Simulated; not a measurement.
# SiPH2F2 at 4 levels of theory: results, times and hardware

SiPH2F2 (SMILES F[SiH](F)[PH]) has 6 atoms, and is taken here as neutral and with spin multiplicity 2. A run at the CCSD(T)/def2-SVP level (74 basis functions) finished in 23 s, on 1 thread of an AMD EPYC (Zen 3). Every run below took under a minute.

Neighbour distances: Si–P 2.24 Å, Si–F 1.61 to 1.62 Å, P–H 1.44 Å, Si–H 1.48 Å. Single points, run with an electronic-structure code. Settings: unrestricted. Hardware for each run: 1 thread of an AMD EPYC (Zen 3).

| Method | Basis | Energy (hartree) | Correlation energy (hartree) | Dipole (D) | Wall time | Notes |
| --- | --- | --- | --- | --- | --- | --- |
| PBE0 | def2-TZVPD (184 functions) | −831.50557 | – | 1.87 | 29 s | also forces |
| MP2 | def2-TZVPP (174 functions) | −830.69094 | −0.74104 | – | 17 s | 12 frozen orbitals |
| CCSD(T) | def2-SVP (74 functions) | −830.05958 | −0.60206 | – | 23 s | 12 frozen orbitals |

No ratio to PBE0/def2-TZVPD is drawn for MP2/def2-TZVPP or CCSD(T)/def2-SVP, since the runs differ in settings.

Another geometry was used too. Neighbour distances: Si–P 2.21 Å, Si–F 1.60 Å, P–H 1.39 Å, Si–H 1.45 Å. Single point, run with an electronic-structure code. Settings: def2-SVP (74 functions); unrestricted; no search from other starts. r²SCAN-D4 took 6.6 s on 1 thread of an AMD EPYC (Zen 3). Result: energy −831.32502 hartree.

The CCSD(T)/def2-SVP run was launched with `dft run input.yaml --threads 1 --pin off --max-ram 2610MiB --events-out events.jsonl --progress --plain --runs-dir runs`.

Times are wall-clock times, each measured once on a host shared with other jobs, which makes it rough. The program was a development build of December 2026, and later builds may differ in speed. Unless noted, its times include a search for a lower state from other starts. The results hold for the settings shown, and need not be converged.
